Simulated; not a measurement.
# What PBEsol and HSE06 cost for Ba9Sr7O16

The system is a periodic cell of composition Ba9Sr7O16. A run at the HSE06 level (64 atoms, 1×1×1 k mesh) needed 5.5 min, on 7 threads of an Arm Neoverse V2.

Cell: 64 atoms, space group P1, edges of 10.627 Å, angles of 90°, 18.75 Å³ per atom. Single point with forces, populations and analysis of states, computed with an electronic-structure code. Settings: plane waves to 420 eV with PAW; a 1×1×1 k mesh; no spin polarisation. HSE06 took 5.5 min on 7 threads of an Arm Neoverse V2. Result: gap 3.45 eV, largest force 0.152 eV/Å.

Starting cell: 64 atoms, space group P1, edges of 10.657 Å, angles of 90°, 18.91 Å³ per atom. Relaxation of the atoms and part of the cell, computed with an electronic-structure code. Further output: populations. Settings: plane waves to 420 eV with PAW; a 1×1×1 shifted k mesh; no spin polarisation. PBEsol took 38 s on 7 threads of an Arm Neoverse V2. Result: relaxed volume 18.75 Å³/atom, gap 4.25 eV.

Each time is the wall time of a single run on a shared host, where other jobs can slow it. The program was a development build of December 2026, and later builds may differ in speed. Gaps are read on the k mesh, which can miss the band edges. The results hold for the settings shown, and need not be converged.
